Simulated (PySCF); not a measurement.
# How long does ωB97X take for C4H10B?

C4H10B (SMILES [BH2-]1CCCC1) has 15 atoms, and is taken here with a charge of −1 and with spin multiplicity 1. A run at the ωB97X-D3(BJ)/ma-def2-SVP level (140 basis functions) needed 5.0 s in PySCF, on 1 thread of an Intel Xeon Platinum 8488C (Sapphire Rapids). Every run below took under a minute.

Neighbour distances: C–C 1.53 Å, B–C 1.67 Å, C–H 1.11 Å, B–H 1.25 Å. Single points, run with PySCF 2.14.0 (with in-house routines). Settings: density fitting. Hardware for each run: 1 thread of an Intel Xeon Platinum 8488C (Sapphire Rapids).

| Method | Basis | Energy (hartree) | HOMO–LUMO gap (eV) | Wall time | Notes |
| --- | --- | --- | --- | --- | --- |
| BP86 | def2-SVPD (180 functions) | −183.26649 | 5.63 | 6.2 s | continuum solvent, acetone |
| r²SCAN-D3(BJ) | def2-SVPD (180 functions) | −183.14529 | 6.30 | 29 s | continuum solvent, dichloromethane |
| ωB97X-D3(BJ) | ma-def2-SVP (140 functions) | −183.38760 | 10.29 | 5.0 s | continuum solvent, dichloromethane |

No ratio to BP86/def2-SVPD is drawn for r²SCAN-D3(BJ)/def2-SVPD or ωB97X-D3(BJ)/ma-def2-SVP, since the runs differ in settings.

Times are wall-clock times, each measured once on a shared host, where other jobs can slow it. The results hold for the settings shown, and need not be converged.
